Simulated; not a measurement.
# Li14Cr2N8O: results and run times by method

The system is a periodic cell of composition Li14Cr2N8O. A run at the r²SCAN level (25 atoms, 5×5×3 k mesh) took 60 s, on 1 thread of an Intel Xeon Platinum 8488C (Sapphire Rapids). Every run below took under five minutes.

Starting cell: 25 atoms, space group P-3, edges of 5.834, 5.834 and 8.283 Å, angles of 90°, 90° and 120°, 9.76 Å³ per atom. Relaxation of the atoms, computed with an electronic-structure code. Further output: populations and field gradients. Settings: plane waves to 420 eV with PAW; a 5×5×3 k mesh; no spin polarisation. PBE took 1.7 min on 1 thread of an Intel Xeon Platinum 8488C (Sapphire Rapids). Result: gap 2.27 eV.

Cell: 25 atoms, space group P-3, edges of 5.834, 5.834 and 8.283 Å, angles of 90°, 90° and 120°, 9.76 Å³ per atom. Single point with forces, stress, populations and field gradients, run with an electronic-structure code. Settings: plane waves to 500 eV with PAW; a 5×5×3 k mesh; no spin polarisation. r²SCAN took 60 s on 1 thread of an Intel Xeon Platinum 8488C (Sapphire Rapids). Result: gap 2.51 eV, pressure −4.6 GPa, largest force 0.383 eV/Å.

The r²SCAN run was launched with `dft run input.yaml --threads 1 --pin off --max-ram 2560MiB --backend cpu --events-out ev --progress --plain --runs-dir out`.

Each time is the wall time of a single run on a host shared with other jobs, which makes it rough. The times of the program are those of a development build of December 2026. Gaps are read on the k mesh, which can miss the band edges. The results hold for the settings shown, and need not be converged.
